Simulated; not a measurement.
# GeSi53O108 at 2 levels of theory: results, times and hardware

The system is a supercell of composition GeSi53O108. A run at the HSE06 level (162 atoms, 1×1×1 shifted k mesh) took 2.3 min, on one NVIDIA GB300 GPU and 8 threads of an Arm Neoverse V2. Every run below took under five minutes.

Cell: 162 atoms, edges of 14.852, 14.852 and 10.886 Å, angles of 90°, 90° and 120°, 12.84 Å³ per atom. Single point with forces, populations and analysis of states, computed with an electronic-structure code. Settings: plane waves to 420 eV with PAW; a 1×1×1 shifted k mesh; no spin polarisation; symmetry off. HSE06 took 2.3 min on one NVIDIA GB300 GPU and 8 threads of an Arm Neoverse V2. Result: gap 7.92 eV, largest force 0.334 eV/Å.

Starting cell: 162 atoms, edges of 14.852, 14.852 and 10.886 Å, angles of 90°, 90° and 120°, 12.84 Å³ per atom. Its atoms' positions may differ from those above. Relaxation of the atoms, computed with an electronic-structure code. Further output: populations. Settings: plane waves to 420 eV with PAW; a 1×1×1 shifted k mesh; no spin polarisation; symmetry off. PBEsol took 16 s on one NVIDIA GB300 GPU and 8 threads of an Arm Neoverse V2. Result: gap 5.87 eV.

The HSE06 run was launched with `dft run in.yaml --threads 8 --pin off --max-ram 76000MiB --runs-dir r --events-out ev --progress --plain --backend cuda --devices 0,`.

Times are wall-clock times, each measured once on a host shared with other jobs, which makes it rough. Other jobs may have used the GPU too. The program was a development build of December 2026, and later builds may differ in speed. Gaps lie between the cell's highest filled and lowest empty level on the k mesh. Results belong to these settings; their convergence is not shown here.
